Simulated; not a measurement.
Timings for In2SiNH2: HF and r²SCAN

In2SiNH2 has 6 atoms, and is taken here with a charge of −1 and with spin multiplicity 1. A run at the r²SCAN-D4/def2-SVPD level (124 basis functions) took 2.8 s, on 2 threads of an Intel Xeon Platinum 8259CL (Cascade Lake). Every run below took under ten seconds.

Neighbour distances: In–Si 3.08 Å, In–N 2.39 Å, Si–N 1.62 Å. No bond of normal length joins In2SiN, H and H, which come within 2.33 Å. Single points, run with an electronic-structure code. Each one ran with 2 threads of an Intel Xeon Platinum 8259CL (Cascade Lake).

Method     Basis                      Energy (hartree)  HOMO–LUMO gap (eV)  Wall time  Notes
r²SCAN-D4  def2-SVPD (124 functions)  −725.66654        2.36                2.8 s      no search from other starts; core potential
HF         STO-3G (70 functions)      −11705.86671      –                   1.4 s

No cost ratio is given, since the runs differ in settings.

The r²SCAN-D4/def2-SVPD run was launched with:
    dft run input.yaml --threads 2 --pin off --max-ram 4350MiB --events-out events.jsonl --progress --plain --runs-dir runs

Each time is the wall time of a single run on a host shared with other jobs, which makes it rough. The program was a development build of December 2026, and later builds may differ in speed. Unless noted, its times include a search for a lower state from other starts. Results belong to these settings; their convergence is not shown here.
